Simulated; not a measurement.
# Timings for C2H6GaS: LDA and B3LYP5

C2H6GaS has 10 atoms, and is taken here with a charge of +1 and with spin multiplicity 1. A run at the B3LYP5/pcseg-2 level (221 basis functions) finished in 4.5 s, on 2 threads of an AMD EPYC 7R13 (Zen 3). Every run below took under ten seconds.

Neighbour distances: Ga–S 2.23 Å, Ga–C 2.00 Å, C–S 1.82 Å, C–H 1.09 Å. Single points, computed with an electronic-structure code. Each one ran with 2 threads of an AMD EPYC 7R13 (Zen 3).

| Method | Basis | Energy (hartree) | Wall time | Notes |
| --- | --- | --- | --- | --- |
| LDA | def2-mTZVP (114 functions) | −2397.44814 | 1.0 s |  |
| B3LYP5 | pcseg-2 (221 functions) | −2402.51894 | 4.5 s | also forces |

No cost ratio is given, since the runs differ in settings.

The B3LYP5/pcseg-2 run was launched with `dft run in.yaml --threads 2 --pin off --events-out ev --progress --plain --max-ram 32768MiB --backend cpu`.

Times are wall-clock times, each measured once on a shared host, where other jobs can slow it. The times of the program are those of a development build of December 2026. Unless noted, its times include a search for a lower state from other starts. Results belong to these settings; their convergence is not shown here.
